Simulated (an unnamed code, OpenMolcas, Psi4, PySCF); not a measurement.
C2H3Cl2F: results and run times by method

C2H3Cl2F (SMILES CC(F)(Cl)Cl) has 8 atoms, and is taken here as neutral and with spin multiplicity 1. A run at the CCSD(T)/def2-TZVPP level (219 basis functions) needed 24 s in the unnamed code, on 4 threads of an Intel Xeon 6975P-C (Granite Rapids).

Neighbour distances: C–Cl 1.78 Å, C–F 1.35 Å, C–C 1.50 Å, C–H 1.09 Å. Single points, computed with the unnamed code. Hardware for each run: 4 threads of an Intel Xeon 6975P-C (Granite Rapids).

Method        Basis                       Energy (hartree)  Correlation energy (hartree)  HOMO–LUMO gap (eV)  Dipole (D)  Wall time  Notes
BLYP-D4       def2-TZVPP (219 functions)  −1098.32593       –                             6.05                –           0.90 s
revPBE-D4     def2-TZVPP (219 functions)  −1098.16109       –                             6.14                –           0.90 s
B97M-V        def2-TZVPP (219 functions)  −1098.09175       –                             6.89                –           3.1 s
r²SCAN-D4     def2-TZVPP (219 functions)  −1098.21956       –                             6.66                2.02        1.9 s      also forces
CAM-B3LYP-D4  def2-TZVPP (219 functions)  −1098.33116       –                             11.29               –           1.6 s
HSE06-D4      def2-TZVPP (219 functions)  −1097.85565       –                             7.89                –           1.6 s
PBE0-D4       def2-TZVPP (219 functions)  −1097.87989       –                             8.68                –           1.4 s
PBE-QIDH      def2-TZVPP (219 functions)  −1097.68382       –                             –                   –           2.2 s      13 frozen orbitals
MP2           def2-QZVPP (401 functions)  −1097.10170       −1.05666                      –                   –           9.0 s      13 frozen orbitals
RPA@PBE       def2-TZVPP (219 functions)  −1097.49892       −1.54737                      –                   –           2.2 s      13 frozen orbitals
CCSD(T)       def2-TZVPP (219 functions)  −1097.06709       −1.05530                      –                   –           24 s       13 frozen orbitals

At the same numerical settings on the same kind of machine, PBE-QIDH/def2-TZVPP took about 0.71 times as long as B97M-V/def2-TZVPP, RPA@PBE/def2-TZVPP about 0.71 times and CCSD(T)/def2-TZVPP about 7.7 times. A ratio under one can come from fewer iterations or a quieter host. No ratio to B97M-V/def2-TZVPP is drawn for MP2/def2-QZVPP, since the runs differ in settings.

Neighbour distances: C–Cl 1.78 Å, C–F 1.35 Å, C–C 1.50 Å, C–H 1.09 Å. Single points, run with Psi4 1.11. Settings: 6-31G* (84 functions).

Method  Energy (hartree)  Correlation energy (hartree)  HOMO–LUMO gap (eV)  Dipole (D)  Hardware                                               Notes
PBE     −1097.63612       –                             6.15                2.00        1 thread, Intel Xeon 6975P-C (Granite Rapids)          also forces
r²SCAN  −1098.06582       –                             6.71                2.11        1 thread, Intel Xeon at 2.7 GHz                        also forces
HF      −1095.86794       –                             16.37               2.24        1 thread, Intel Xeon Platinum 8488C (Sapphire Rapids)  also forces
PBE0    −1097.72516       –                             8.71                2.08        1 thread, Intel Xeon at 2.7 GHz                        also forces
B2PLYP  −1097.74248       –                             –                   –           1 thread, AMD EPYC 9R45 (Zen 5)                        13 frozen orbitals; density fitting for correlation
MP2     −1096.55725       −0.68931                      –                   –           1 thread, Intel Xeon Platinum 8488C (Sapphire Rapids)  13 frozen orbitals
MP3     −1096.59053       −0.72259                      –                   –           1 thread, Intel Xeon Platinum 8488C (Sapphire Rapids)  13 frozen orbitals
CCSD    −1096.59904       −0.73110                      –                   –           1 thread, Intel Xeon Platinum 8488C (Sapphire Rapids)  13 frozen orbitals

MP2 gives 94 % of the correlation energy of CCSD.

The geometry is the same as just above. Single points, run with PySCF 2.14.0.

Method   Basis                        Energy (hartree)  Correlation energy (hartree)  HOMO–LUMO gap (eV)  Dipole (D)  Hardware                         Notes
PBE      6-31G* (84 functions)        −1097.63612       –                             6.15                2.00        1 thread, Arm Neoverse V2
r²SCAN   6-31G* (84 functions)        −1098.06594       –                             6.70                2.11        1 thread, Arm Neoverse V2
B3LYP    6-31G* (84 functions)        −1098.23674       –                             8.16                2.03        1 thread, Arm Neoverse V2
B2PLYP   6-31G* (84 functions)        −1097.74237       –                             –                   –           1 thread, Arm Neoverse V2        13 frozen orbitals
MP2      aug-cc-pVDZ (150 functions)  −1096.74081       −0.79325                      –                   –           1 thread, Intel Xeon at 2.7 GHz  13 frozen orbitals; also forces
CCSD(T)  6-31G* (84 functions)        −1096.61938       −0.75144                      –                   –           1 thread, Arm Neoverse V2        13 frozen orbitals

The geometry is the same as just above. Single points, computed with OpenMolcas 26.06. Settings: 6-31G* (84 functions). Each one ran with 1 thread of an Arm Neoverse N1.

Method   Energy (hartree)  Correlation energy (hartree)  HOMO–LUMO gap (eV)  Dipole (D)  Notes
PBE      −1097.63612       –                             6.15                2.00        also forces
r²SCAN   −1098.06596       –                             6.71                2.11        also forces
HF       −1095.86794       –                             16.37               2.24        also forces
B3LYP    −1098.23674       –                             8.16                2.03        also forces
B2PLYP   −1097.74237       –                             –                   –           13 frozen orbitals
MP2      −1096.55725       −0.68931                      –                   –           13 frozen orbitals
CCSD(T)  −1096.61938       −0.75144                      –                   –           13 frozen orbitals

MP2 gives 92 % of the correlation energy of CCSD(T).

The CCSD(T)/def2-TZVPP run was launched with:
    dft run in.yaml --threads 4 --pin off --events-out ev --progress --plain --max-ram 10444MiB

Times are wall-clock times, each measured once on a host shared with other jobs, which makes it rough. The times of the unnamed code are those of a development build of December 2026. Unless noted, its times include a search for a lower state from other starts. The results hold for the settings shown, and need not be converged.
